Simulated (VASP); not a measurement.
# Timings for Fe2GeO3: PBE and r²SCAN

The system is a crystal of composition Fe2GeO3. A run at the r²SCAN level (6 atoms, 12×12×4 k mesh) finished in 36 min in VASP, with 1 MPI rank on an Intel Xeon.

Cell: 6 atoms, space group P-3m1, edges of 2.963, 2.963 and 9.042 Å, angles of 90°, 90° and 120°, 11.46 Å³ per atom. Single points with forces, stress and populations, computed with VASP 6.6.1. Settings: a 12×12×4 k mesh; spin-polarised. Each one ran with 1 MPI rank on an Intel Xeon.

| Method | Basis | Gap (eV) | Pressure (GPa) | Largest force (eV/Å) | Wall time |
| --- | --- | --- | --- | --- | --- |
| PBE | PAW (Fe, Ge_d, O), 600 eV | none | −0.1 | 0.081 | 5.4 min |
| r²SCAN | PAW (Fe, Ge_d, O), 660 eV | none | −3.7 | 0.536 | 36 min |

No ratio is drawn from the two times, since the runs differ in settings. The time of r²SCAN includes a first step with PBE, which took 9.1 min.

Each step of the r²SCAN run was launched with `mpirun -np 1 vasp_std > vasp.out`.

Each time is the wall time of a single run on a host shared with other jobs, which makes it rough. The results hold for the settings shown, and need not be converged.
